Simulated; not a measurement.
# What PBE and PBE0 cost for C4H4CoN4O2

C4H4CoN4O2 has 15 atoms, and is taken here as neutral and with spin multiplicity 2. A run at the PBE0-D4/def2-TZVPD level (460 basis functions) needed 6.8 min, on 4 threads of an AMD EPYC 7R43 (Zen 3), building on an earlier run. Every run below took under ten minutes.

Neighbour distances: Co–O 1.97 Å, Co–C 1.88 to 1.93 Å, C–N 1.18 Å, O–H 0.98 to 0.99 Å. Single points, run with an electronic-structure code. Settings: def2-TZVPD (460 functions); unrestricted; no search from other starts; started from an earlier run. Each one ran with 4 threads of an AMD EPYC 7R43 (Zen 3).

| Method | Energy (hartree) | Wall time |
| --- | --- | --- |
| PBE-D4 | −1906.38866 | 26 s |
| PBE0-D4 | −1906.30418 | 6.8 min |

No cost ratio is given, because of a start from an earlier run.

The PBE0-D4 run was launched with `dft run in.yaml --threads 4 --pin off --events-out ev --progress --plain --max-ram 9574MiB`.

Times are wall-clock times, each measured once on a host shared with other jobs, which makes it rough. The program was a development build of December 2026, and later builds may differ in speed. The results hold for the settings shown, and need not be converged.
